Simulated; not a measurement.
# How long does r²SCAN take for C2H3Na?

C2H3Na has 6 atoms, and is taken here as neutral and with spin multiplicity 1. A run at the r²SCAN-D4/def2-SVP level (58 basis functions) finished in 1.9 s, on 1 thread of an Arm Neoverse V1. Every run below took under ten seconds.

Neighbour distances: Na–C 2.52 to 2.99 Å, C–C 1.26 Å, Na–H 1.64 to 2.21 Å, C–H 1.07 to 1.14 Å. Single points, run with an electronic-structure code. Hardware for each run: 1 thread of an Arm Neoverse V1.
- r²SCAN-D4 (def2-SVP, 58 functions; no search from other starts): 1.9 s; energy −239.91030 hartree
- HF (STO-3G, 22 functions): 0.10 s; energy −236.11163 hartree

No cost ratio is given, since the runs differ in settings.

The r²SCAN-D4/def2-SVP run was launched with `dft run input.yaml --threads 1 --pin off --max-ram 2610MiB --events-out events.jsonl --progress --plain --runs-dir runs`.

Times are wall-clock times, each measured once on a shared host, where other jobs can slow it. The times of the program are those of a development build of December 2026. Unless noted, its times include a search for a lower state from other starts. The results hold for the settings shown, and need not be converged.
